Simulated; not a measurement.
Al2Sn2H6 at 2 levels of theory: results, times and hardware

Al2Sn2H6 has 10 atoms, and is taken here as neutral and with spin multiplicity 1. A run at the CCSD(T)/def2-SVP level (118 basis functions) finished in 28 s, on 2 threads of an Arm Neoverse V1. Every run below took under a minute.

Neighbour distances include: Sn–Sn 2.77 Å, Al–Sn 2.96 Å, Al–Al 2.63 Å, Sn–H 2.01 Å. Single points, computed with an electronic-structure code. Settings: core potential. Each run used 2 threads of an Arm Neoverse V1.

Method   Basis                       Energy (hartree)  Correlation energy (hartree)  Wall time  Notes
MP2      def2-TZVPP (268 functions)  −914.87896        −0.83705                      13 s       18 frozen orbitals
CCSD(T)  def2-SVP (118 functions)    −914.29756        −0.43990                      28 s       18 frozen orbitals

No cost ratio is given, since the runs differ in settings.

The CCSD(T)/def2-SVP run was launched with:
    dft run input.yaml --threads 2 --pin off --max-ram 4350MiB --events-out events.jsonl --progress --plain --runs-dir runs

Times are wall-clock times, each measured once on a host shared with other jobs, which makes it rough. The times of the program are those of a development build of December 2026. Unless noted, its times include a search for a lower state from other starts. The results hold for the settings shown, and need not be converged.
